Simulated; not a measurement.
# Ge2N: results and run times by method

Ge2N has 3 atoms, and is taken here with a charge of +1 and with spin multiplicity 3, which need not be its ground state. A run at the CCSD(T)/cc-pVDZ level (68 basis functions) needed 89 s, on 1 thread of an Arm Neoverse V2. Every run below took under five minutes.

Neighbour distances: Ge–Ge 2.36 Å, Ge–N 1.76 Å. Single points, computed with an electronic-structure code. Settings: cc-pVDZ (68 functions). Each one ran with 1 thread of an Arm Neoverse V2.

| Method | Energy (hartree) | Correlation energy (hartree) | Wall time | Notes |
| --- | --- | --- | --- | --- |
| HF | −4204.74261 | – | 18 s | unrestricted |
| CCSD(T) | −4205.02087 | −0.32596 | 89 s | 29 frozen orbitals; restricted open-shell; also forces |

No cost ratio is given, since the runs differ in settings. ⟨S²⟩ of the unrestricted determinant reaches 2.82, against 2.00 for a pure spin state. The T1 diagnostic reaches 0.047, so coupled cluster is less dependable here than usual.

The CCSD(T) run was launched with `dft run in.yaml --threads 1 --pin off --events-out ev --progress --plain --max-ram 2393MiB`.

Times are wall-clock times, each measured once on a shared host, where other jobs can slow it. The program was a development build of December 2026, and later builds may differ in speed. Unless noted, its times include a search for a lower state from other starts. Results belong to these settings; their convergence is not shown here.
